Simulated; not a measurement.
# How long does CCSDTQ take for GaNH2?

GaNH2 has 4 atoms, and is taken here with a charge of +1 and with spin multiplicity 4, which need not be its ground state. A run at the CCSDTQ/cc-pVDZ level (51 basis functions) took 39 s, on one NVIDIA H100 GPU and 2 threads of an AMD EPYC 7R13 (Zen 3). Every run below took under a minute.

Neighbour distances: Ga–N 1.89 Å, N–H 1.01 Å. Single points, run with an electronic-structure code.

| Method | Basis | Energy (hartree) | Correlation energy (hartree) | Wall time | Hardware | Notes |
| --- | --- | --- | --- | --- | --- | --- |
| PBE | cc-pVTZ (101 functions) | −1980.02736 | – | 9.0 s | 1 × NVIDIA H100 + 2 threads, AMD EPYC 7R13 (Zen 3) | unrestricted |
| r²SCAN | cc-pVTZ (101 functions) | −1980.35617 | – | 7.0 s | 1 × NVIDIA H100 + 2 threads, AMD EPYC 7R13 (Zen 3) | unrestricted |
| HF | cc-pVTZ (101 functions) | −1978.54667 | – | 6.0 s | 1 thread, AMD EPYC 7R13 (Zen 3) | unrestricted |
| B3LYP | cc-pVTZ (101 functions) | −1980.44058 | – | 7.0 s | 1 × NVIDIA H100 + 2 threads, AMD EPYC 7R13 (Zen 3) | unrestricted |
| PBE0 | cc-pVTZ (101 functions) | −1980.07969 | – | 8.0 s | 1 × NVIDIA H100 + 2 threads, AMD EPYC 7R13 (Zen 3) | unrestricted |
| ωB97M-V | cc-pVTZ (101 functions) | −1980.26260 | – | 6.5 s | 1 × NVIDIA H100 + 2 threads, AMD EPYC 7R13 (Zen 3) | unrestricted |
| B2PLYP | cc-pVTZ (101 functions) | −1979.93985 | – | 10 s | 1 × NVIDIA H100 + 2 threads, AMD EPYC 7R13 (Zen 3) | 15 frozen orbitals; unrestricted |
| RPA@PBE | cc-pVTZ (101 functions) | −1978.88790 | −0.37199 | 5.5 s | 1 × NVIDIA H100 + 2 threads, AMD EPYC 7R13 (Zen 3) | 15 frozen orbitals; unrestricted |
| CCSD(T) | cc-pVTZ (101 functions) | −1978.76531 | −0.21861 | 14 s | 1 × NVIDIA H100 + 2 threads, AMD EPYC 7R13 (Zen 3) | 15 frozen orbitals; unrestricted |
| CCSDT(Q) | cc-pVTZ (101 functions) | −1978.76606 | −0.21936 | 20 s | 1 × NVIDIA H100 + 2 threads, AMD EPYC 7R13 (Zen 3) | 15 frozen orbitals; unrestricted |
| CCSDTQ | cc-pVDZ (51 functions) | −1978.63271 | −0.18256 | 39 s | 1 × NVIDIA H100 + 2 threads, AMD EPYC 7R13 (Zen 3) | 15 frozen orbitals; restricted open-shell |

No ratio to PBE/cc-pVTZ is drawn for the higher levels, because of different settings or searches for a lower state. CCSDT(Q)/cc-pVTZ lies 0.75 millihartree below CCSD(T)/cc-pVTZ. A busy host probably lengthened the run of CCSDTQ/cc-pVDZ.

The CCSDTQ/cc-pVDZ run was launched with `dft run in.yaml --threads 2 --pin off --events-out ev --progress --plain --max-ram 24576MiB --backend cuda --devices 0, --max-vram 18GiB`.

Each time is the wall time of a single run on a host shared with other jobs, which makes it rough. Other jobs may have used the GPU too. The times of the program are those of a development build of December 2026. Unless noted, its times include a search for a lower state from other starts. The results hold for the settings shown, and need not be converged.
